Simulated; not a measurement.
# The cost of calculations on AlBN2

AlBN2 has 4 atoms, and is taken here as neutral and with spin multiplicity 1. A run at the r²SCAN-D4/def2-SVP level (60 basis functions) took 21 s, on 1 thread of an Intel Xeon at 2.5 GHz (Skylake/Cascade Lake).

Neighbour distances: Al–N 1.70 to 1.79 Å, B–N 1.27 Å. Single points, run with an electronic-structure code. Hardware for each run: 1 thread of an Intel Xeon at 2.5 GHz (Skylake/Cascade Lake).
- r²SCAN-D4 (def2-SVP, 60 functions; no search from other starts): 21 s; energy −376.27030 hartree
- HF (STO-3G, 24 functions): 16 s; energy −370.55274 hartree

No cost ratio is given, since the runs differ in settings. A busy host probably lengthened the run of HF/STO-3G.

The r²SCAN-D4/def2-SVP run was launched with `dft run input.yaml --threads 1 --pin off --max-ram 2610MiB --events-out events.jsonl --progress --plain --runs-dir runs`.

Times are wall-clock times, each measured once on a shared host, where other jobs can slow it. The times of the program are those of a development build of December 2026. Unless noted, its times include a search for a lower state from other starts. Results belong to these settings; their convergence is not shown here.
